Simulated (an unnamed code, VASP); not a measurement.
# NaGa: results and run times by method

The system is a crystal of composition NaGa. A run at the r²SCAN level (2 atoms, 11×11×11 k mesh) took 95 s in VASP, with 1 MPI rank on an AMD EPYC (Zen 5).

Starting cell: 2 atoms, space group I4/mmm, edges of 3.676 Å, angles of 122°, 122° and 86.5°, 16.99 Å³ per atom. Relaxation of cell and atoms, computed with the unnamed code. Settings: plane waves to 420 eV with PAW; a 6×6×6 k mesh; no spin polarisation; PBE. Result: relaxed volume 28.29 Å³/atom, no gap.

Another cell: 2 atoms, space group Fm-3m, edges of 3.770 Å, angles of 60°, 18.95 Å³ per atom. Single point, computed with VASP 6.6.1. Settings: plane waves to 550 eV with PAW (Ga_d, Na_pv); an 11×11×11 k mesh; no spin polarisation. r²SCAN took 95 s with 1 MPI rank on an AMD EPYC (Zen 5). Result: no gap, pressure 13.5 GPa.

The time of r²SCAN includes a first step with PBE, which took 17 s.

Each step of the r²SCAN run was launched with `mpirun -np 1 vasp_std > vasp.out`.

Times are wall-clock times, each measured once on a host shared with other jobs, which makes it rough. Results belong to these settings; their convergence is not shown here.
